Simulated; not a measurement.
# Timings for Cd6S6: PBE, PBE0 and more

Cd6S6 has 12 atoms, and is taken here as neutral and with spin multiplicity 3, which need not be its ground state. A run at the PBE0-D4/def2-TZVP level (462 basis functions) needed 19 s, on one NVIDIA H100 GPU and 2 threads of an AMD EPYC 7R13 (Zen 3). Every run below took under a minute.

Neighbour distances: Cd–Cd 3.19 to 3.59 Å, Cd–S 2.47 to 2.72 Å. Single points, run with an electronic-structure code. Settings: def2-TZVP (462 functions); unrestricted; no search from other starts; density fitting; core potential. Each one ran with one NVIDIA H100 GPU and 2 threads of an AMD EPYC 7R13 (Zen 3).
- PBE-D4 (started from an earlier run): 8.5 s; energy −3395.24577 hartree
- r²SCAN-D4 (started from an earlier run): 22 s; energy −3396.40655 hartree
- PBE0-D4: 19 s; energy −3395.34870 hartree

No ratio to PBE-D4 is drawn for r²SCAN-D4 or PBE0-D4, because of different settings or a start from an earlier run.

The PBE0-D4 run was launched with `dft run in.yaml --threads 2 --pin off --events-out ev --progress --plain --max-ram 32768MiB --backend cuda --devices 0, --max-vram 18GiB`.

Each time is the wall time of a single run on a shared host, where other jobs can slow it. Other jobs may have used the GPU too. The program was a development build of December 2026, and later builds may differ in speed. The results hold for the settings shown, and need not be converged.
